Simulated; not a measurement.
# Timings for SiC: PBEsol, HSE06 and more

The system is a periodic cell of composition SiC. A run at the HSE06 level (512 atoms, 1×1×1 shifted k mesh) needed 26 min, on one NVIDIA GB200 GPU and 8 threads of an Arm Neoverse V2.

Cell: 512 atoms, space group F-43m, edges of 17.427 Å, angles of 90°, 10.34 Å³ per atom. Single points with forces, populations and analysis of states, computed with an electronic-structure code. Settings: a 1×1×1 shifted k mesh; no spin polarisation; symmetry off. Hardware for each run: one NVIDIA GB200 GPU and 8 threads of an Arm Neoverse V2.
- PBEsol (plane waves to 420 eV with PAW; also stress): 5.3 min; gap 1.59 eV
- r²SCAN (plane waves to 500 eV with PAW): 6.8 min; gap 2.06 eV
- HSE06 (plane waves to 420 eV with PAW): 26 min; gap 2.58 eV

No ratio to PBEsol is drawn for r²SCAN or HSE06, since the runs differ in settings. The gap is 0.99 eV wider with HSE06 than with PBEsol.

The HSE06 run was launched with `dft run in.yaml --threads 8 --pin off --max-ram 118750MiB --runs-dir r --events-out ev --progress --plain --backend cuda --devices 0, --max-vram 170GiB`.

Times are wall-clock times, each measured once on a shared host, where other jobs can slow it. Other jobs may have used the GPU too. The program was a development build of December 2026, and later builds may differ in speed. Gaps are read on the k mesh, which can miss the band edges. The results hold for the settings shown, and need not be converged.
